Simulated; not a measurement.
# How long does CCSD(T) take for CH6CuP?

CH6CuP has 9 atoms, and is taken here as neutral and with spin multiplicity 1. A run at the CCSD(T)/def2-TZVPP level (221 basis functions) needed 2.0 min, on 2 threads of an Arm Neoverse V2, building on an earlier run.

Neighbour distances: Cu–P 2.17 Å, Cu–C 1.91 Å, P–H 1.41 Å, C–H 1.10 Å. Single points, run with an electronic-structure code. Settings: no search from other starts. Each one ran with 2 threads of an Arm Neoverse V2.

| Method | Basis | Energy (hartree) | Correlation energy (hartree) | HOMO–LUMO gap (eV) | Dipole (D) | Wall time | Notes |
| --- | --- | --- | --- | --- | --- | --- | --- |
| LDA | def2-TZVP (149 functions) | −2019.18513 | – | 3.60 | – | 1.2 s | started from an earlier run |
| PBE-D4 | def2-TZVP (149 functions) | −2023.16098 | – | 3.53 | – | 2.0 s | started from an earlier run |
| r²SCAN-D4 | def2-TZVP (149 functions) | −2023.55415 | – | 3.79 | 4.87 | 5.5 s | started from an earlier run; also forces |
| HF | 6-31G (61 functions) | −2020.59128 | – | 9.96 | – | 0.45 s |  |
| B3LYP-D4 | def2-TZVP (149 functions) | −2023.70294 | – | 4.98 | – | 2.9 s | started from an earlier run |
| PBE0-D4 | def2-TZVP (149 functions) | −2023.18858 | – | 5.35 | – | 2.7 s | started from an earlier run |
| r²SCAN0-D4 | def2-TZVP (149 functions) | −2023.48498 | – | 5.55 | – | 5.5 s | started from an earlier run |
| B2PLYP | def2-TZVP (149 functions) | −2023.14135 | – | – | – | 4.8 s | 15 frozen orbitals; started from an earlier run |
| MP2 | def2-TZVP (149 functions) | −2021.83810 | −0.81820 | – | – | 1.9 s | 15 frozen orbitals; started from an earlier run |
| RPA@PBE | def2-TZVP (149 functions) | −2022.13509 | −1.18915 | – | – | 3.9 s | 15 frozen orbitals; started from an earlier run |
| CCSD(T) | def2-TZVPP (221 functions) | −2021.93686 | −0.91372 | – | – | 2.0 min | 15 frozen orbitals; started from an earlier run |

No ratio to PBE-D4/def2-TZVP is drawn for the higher levels, because of different settings or a start from an earlier run.

The CCSD(T)/def2-TZVPP run was launched with `dft run in.yaml --threads 2 --pin off --events-out ev --progress --plain --max-ram 4352MiB`.

Each time is the wall time of a single run on a host shared with other jobs, which makes it rough. The times of the program are those of a development build of December 2026. The results hold for the settings shown, and need not be converged.
